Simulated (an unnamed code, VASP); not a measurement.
Timings for AlSi62: HSE06

The system is a supercell of composition AlSi62 with a charge of +1 per cell. A run at the HSE06 level (63 atoms, 1×1×1 shifted k mesh) needed 30 s in the unnamed code, on one NVIDIA H100 GPU and 4 threads of an AMD EPYC 7R13 (Zen 3).

Cell: 63 atoms, edges of 10.866 Å, angles of 90°, 20.36 Å³ per atom. Single point with forces, populations and analysis of states, run with the unnamed code. Settings: plane waves to 420 eV with PAW; a 1×1×1 shifted k mesh; no spin polarisation; symmetry off. HSE06 took 30 s on one NVIDIA H100 GPU and 4 threads of an AMD EPYC 7R13 (Zen 3). Result: largest force 0.190 eV/Å.

At one k point in this cell, the results of HSE06 may be off.

Another structure of this composition: 63 atoms, edges of 10.860 Å, angles of 90°, 20.33 Å³ per atom. Single point with forces and stress, computed with VASP 6.6.1. Settings: plane waves to 520 eV with PAW (Al, Si); a 1×1×1 k mesh; no spin polarisation; PBE. Result: largest force 0.011 eV/Å.

The HSE06 run was launched with:
    dft run in.yaml --threads 4 --pin off --max-ram 42750MiB --runs-dir r --events-out ev --progress --plain --backend cuda --devices 0, --max-vram 37GiB

Times are wall-clock times, each measured once on a shared host, where other jobs can slow it. Other jobs may have used the GPU too. The unnamed code was a development build of December 2026, and later builds may differ in speed. Results belong to these settings; their convergence is not shown here.
